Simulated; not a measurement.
# Timings for HfSn3O8: PBE, HSE06 and more

The system is a crystal of composition HfSn3O8. A run at the HSE06 level (12 atoms, 4×4×4 k mesh) finished in 1.9 min, on one NVIDIA H100 GPU and 2 threads of an AMD EPYC 7R13 (Zen 3).

Cell: 12 atoms, space group P2, edges of 5.227, 4.799 and 5.730 Å, angles of 90°, 90° and 89.2°, 11.98 Å³ per atom. Single points with forces, stress and bands on a path, computed with an electronic-structure code. Settings: no spin polarisation. Hardware for each run: one NVIDIA H100 GPU and 2 threads of an AMD EPYC 7R13 (Zen 3).

| Method | Basis | k mesh | Gap (eV) | Pressure (GPa) | Largest force (eV/Å) | Wall time | Notes |
| --- | --- | --- | --- | --- | --- | --- | --- |
| PBE | PAW, 420 eV | 6×6×4 | 2.39 | 7.2 | 0.182 | 8.6 s |  |
| r²SCAN | PAW, 500 eV | 6×6×4 | 3.04 | 0.0 | 0.003 | 7.4 s |  |
| HSE06 | PAW, 420 eV | 4×4×4 | 4.13 | −1.1 | 0.141 | 1.9 min | also fields on a grid |
| PBE0 | PAW, 420 eV | 4×4×4 | 4.86 | −1.1 | 0.147 | 1.7 min |  |

No ratio to PBE is drawn for r²SCAN, HSE06 or PBE0, since the runs differ in settings.

Starting cell: 12 atoms, space group P2, edges of 5.287, 4.850 and 5.805 Å, angles of 90°, 90° and 89.3°, 12.40 Å³ per atom. Relaxation of cell and atoms, run with an electronic-structure code. Further output: fields on a grid. Settings: plane waves to 500 eV with PAW; a 4×6×4 k mesh; no spin polarisation. r²SCAN took 23 s on one NVIDIA H100 GPU and 2 threads of an AMD EPYC 7R13 (Zen 3). Result: relaxed volume 11.98 Å³/atom, gap 3.04 eV.

Times are wall-clock times, each measured once on a host shared with other jobs, which makes it rough. Other jobs may have used the GPU too. The times of the program are those of a development build of December 2026. Gaps are read on the k mesh, which can miss the band edges. The results hold for the settings shown, and need not be converged.
